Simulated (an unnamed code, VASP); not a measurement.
# The cost of calculations on GaP

The system is a crystal of composition GaP. A run at the HSE06 level (2 atoms, 6×6×6 k mesh) finished in 18 s in the unnamed code, on 2 threads of an Intel Xeon Platinum 8488C (Sapphire Rapids).

Cell: 2 atoms, space group Fm-3m, edges of 3.618 Å, angles of 60°, 16.75 Å³ per atom. Single points with forces and stress, run with the unnamed code. Settings: no spin polarisation.

| Method | Basis | k mesh | Gap (eV) | Pressure (GPa) | Wall time | Hardware | Notes |
| --- | --- | --- | --- | --- | --- | --- | --- |
| PBE | PAW, 420 eV | 8×8×8 | none | 2.4 | 0.77 s | 2 threads, Intel Xeon Platinum 8488C (Sapphire Rapids) | also bands on a path |
| r²SCAN | PAW, 500 eV | 8×8×8 | none | 0.0 | 1.5 s | 2 threads, Intel Xeon Platinum 8488C (Sapphire Rapids) | also bands on a path |
| HSE06 | PAW, 420 eV | 6×6×6 | none | 0.0 | 18 s | 2 threads, Intel Xeon Platinum 8488C (Sapphire Rapids) |  |
| PBE0 | PAW, 420 eV | 10×10×10 | none | −0.4 | 30 s | 4 threads, Intel Xeon Platinum 8488C (Sapphire Rapids) |  |

No ratio to PBE is drawn for r²SCAN, HSE06 or PBE0, since the runs differ in hardware or settings.

The cell is the same as above. Single points, computed with VASP 6.6.1. Settings: plane waves to 520 eV with PAW (Ga_d, P); no spin polarisation.

| Method | k mesh | Gap (eV) | Pressure (GPa) | Notes |
| --- | --- | --- | --- | --- |
| PBE | 8×8×8 | none | 2.4 | also fields on a grid |
| r²SCAN | 6×6×6 | none | 0.0 | also fields on a grid |
| HSE06 | 4×4×4 | none | 0.5 |  |

Starting cell: 2 atoms, space group Fm-3m, edges of 3.319 Å, angles of 60°, 12.93 Å³ per atom. Relaxations of cell and atoms, run with the unnamed code. Settings: no spin polarisation. Hardware for each run: 1 thread of an Intel Xeon 6975P-C (Granite Rapids).

| Method | Basis | k mesh | Relaxed volume (Å³/atom) | Gap (eV) | Wall time |
| --- | --- | --- | --- | --- | --- |
| PBEsol | PAW, 420 eV | 16×16×16 | 16.47 | none | 11 s |
| r²SCAN | PAW, 500 eV | 14×14×14 | 16.76 | none | 14 s |

No cost ratio is given, since the runs differ in settings.

The HSE06 (unnamed code) run was launched with `dft run input.yaml --threads 2 --pin off --max-ram 2211MiB --backend cpu --events-out ev --progress --plain --runs-dir out`.

Each time is the wall time of a single run on a shared host, where other jobs can slow it. The times of the unnamed code are those of a development build of December 2026. The 4×4×4 mesh is coarse, and a denser one would cost more. The results hold for the settings shown, and need not be converged.
